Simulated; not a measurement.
# The cost of calculations on Sn4Ge3

Sn4Ge3 has 7 atoms, and is taken here as neutral and with spin multiplicity 1. A run at the MP2/def2-SVP level (200 basis functions) finished in 11 s, on 4 threads of an AMD EPYC 7B13 (Zen 3), building on an earlier run. Every run below took under a minute.

Neighbour distances: Sn–Sn 3.00 to 3.17 Å, Sn–Ge 2.82 to 2.90 Å, Ge–Ge 2.68 Å. Single points, computed with an electronic-structure code. Settings: no search from other starts; core potential; started from an earlier run. Hardware for each run: 4 threads of an AMD EPYC 7B13 (Zen 3).
- PBE-D4 (def2-TZVP, 344 functions; also forces): 9.0 s; energy −7087.58717 hartree, HOMO–LUMO gap 1.38 eV, dipole 1.14 D
- r²SCAN-D4 (def2-TZVP, 344 functions): 16 s; energy −7088.78395 hartree, HOMO–LUMO gap 1.54 eV
- LC-ωPBE (def2-TZVP, 344 functions): 15 s; energy −7087.66468 hartree, HOMO–LUMO gap 6.08 eV
- PBE0-D4 (def2-TZVP, 344 functions): 22 s; energy −7087.74916 hartree, HOMO–LUMO gap 2.62 eV
- B2PLYP (def2-TZVP, 344 functions; 43 frozen orbitals): 35 s; energy −7086.55935 hartree
- MP2 (def2-SVP, 200 functions; 43 frozen orbitals): 11 s; energy −7079.98077 hartree, correlation energy −1.13859 hartree

No ratio to PBE-D4/def2-TZVP is drawn for the higher levels, since the runs differ in settings.

The MP2/def2-SVP run was launched with `dft run in.yaml --threads 4 --pin off --events-out ev --progress --plain --max-ram 4787MiB`.

Each time is the wall time of a single run on a shared host, where other jobs can slow it. The program was a development build of December 2026, and later builds may differ in speed. The results hold for the settings shown, and need not be converged.
